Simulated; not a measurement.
# The cost of calculations on C2H6F3NOSi2

C2H6F3NOSi2 (SMILES O=CN([SiH3])[SiH2]C(F)(F)F) has 15 atoms, and is taken here as neutral and with spin multiplicity 3, which need not be its ground state. A run at the PBE0/def2-SVPD level (248 basis functions) took 2.4 min, on 2 threads of an AMD EPYC (Zen 3). Every run below took under five minutes.

Neighbour distances include: Si–N 1.79 Å, Si–C 1.94 Å, C–F 1.34 to 1.35 Å, C–O 1.21 Å. Single point, run with an electronic-structure code. Settings: def2-SVPD (248 functions); unrestricted. PBE0 took 2.4 min on 2 threads of an AMD EPYC (Zen 3). Result: energy −1086.89089 hartree.

Another geometry was used too. Neighbour distances include: Si–N 1.76 to 1.78 Å, Si–C 1.94 Å, C–F 1.34 to 1.35 Å, C–O 1.22 Å. Single point, run with an electronic-structure code. Settings: def2-SVP (164 functions); unrestricted; no search from other starts. r²SCAN-D4 took 43 s on 2 threads of an AMD EPYC (Zen 3). Result: energy −1087.30678 hartree.

The PBE0/def2-SVPD run was launched with `dft run input.yaml --threads 2 --pin off --max-ram 5220MiB --events-out events.jsonl --progress --plain --runs-dir runs`.

Times are wall-clock times, each measured once on a shared host, where other jobs can slow it. The program was a development build of December 2026, and later builds may differ in speed. Unless noted, its times include a search for a lower state from other starts. The results hold for the settings shown, and need not be converged.
